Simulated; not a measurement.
Timings for Mg2Cl2F2: PBE, CCSD(T) and more

Mg2Cl2F2 has 6 atoms, and is taken here as neutral and with spin multiplicity 1. A run at the CCSD(T)/def2-SVP level (100 basis functions) finished in 13 s, on 4 threads of an Arm Neoverse N1, building on an earlier run. Every run below took under a minute.

Neighbour distances: Mg–Cl 2.20 Å, Mg–Mg 2.90 Å, Mg–F 1.91 Å. Single points, computed with an electronic-structure code. Settings: no search from other starts. Each run used 4 threads of an Arm Neoverse N1.

Method     Basis                      Energy (hartree)  Correlation energy (hartree)  HOMO–LUMO gap (eV)  Dipole (D)  Wall time  Notes
LDA        def2-TZVP (200 functions)  −1514.59976       –                             4.51                –           1.9 s      started from an earlier run
PBE-D4     def2-TZVP (200 functions)  −1519.92143       –                             4.60                –           3.1 s      started from an earlier run
B97M-V     def2-TZVP (200 functions)  −1520.33868       –                             5.05                –           12 s       started from an earlier run
r²SCAN-D4  def2-TZVP (200 functions)  −1520.55217       –                             5.42                0.03        8.5 s      started from an earlier run; also forces
HF         6-31G (70 functions)       −1517.36255       –                             12.36               –           0.60 s
B3LYP-D4   def2-TZVP (200 functions)  −1520.81842       –                             6.13                –           4.8 s      started from an earlier run
HSE06-D4   def2-TZVP (200 functions)  −1520.00003       –                             5.96                –           5.5 s      started from an earlier run
PBE0-D4    def2-TZVP (200 functions)  −1520.03466       –                             6.72                –           5.5 s      started from an earlier run
PBE-QIDH   def2-TZVP (200 functions)  −1519.78084       –                             –                   –           8.0 s      14 frozen orbitals; started from an earlier run
MP2        def2-TZVP (200 functions)  −1518.87126       −1.26864                      –                   –           4.1 s      14 frozen orbitals; started from an earlier run
RPA@PBE    def2-TZVP (200 functions)  −1519.47577       −1.93284                      –                   –           7.5 s      14 frozen orbitals; started from an earlier run
CCSD(T)    def2-SVP (100 functions)   −1517.66118       −0.75089                      –                   –           13 s       14 frozen orbitals; started from an earlier run

No ratio to PBE-D4/def2-TZVP is drawn for the higher levels, because of different settings or a start from an earlier run.

The CCSD(T)/def2-SVP run was launched with:
    dft run in.yaml --threads 4 --pin off --events-out ev --progress --plain --max-ram 3916MiB

Times are wall-clock times, each measured once on a host shared with other jobs, which makes it rough. The program was a development build of December 2026, and later builds may differ in speed. Results belong to these settings; their convergence is not shown here.
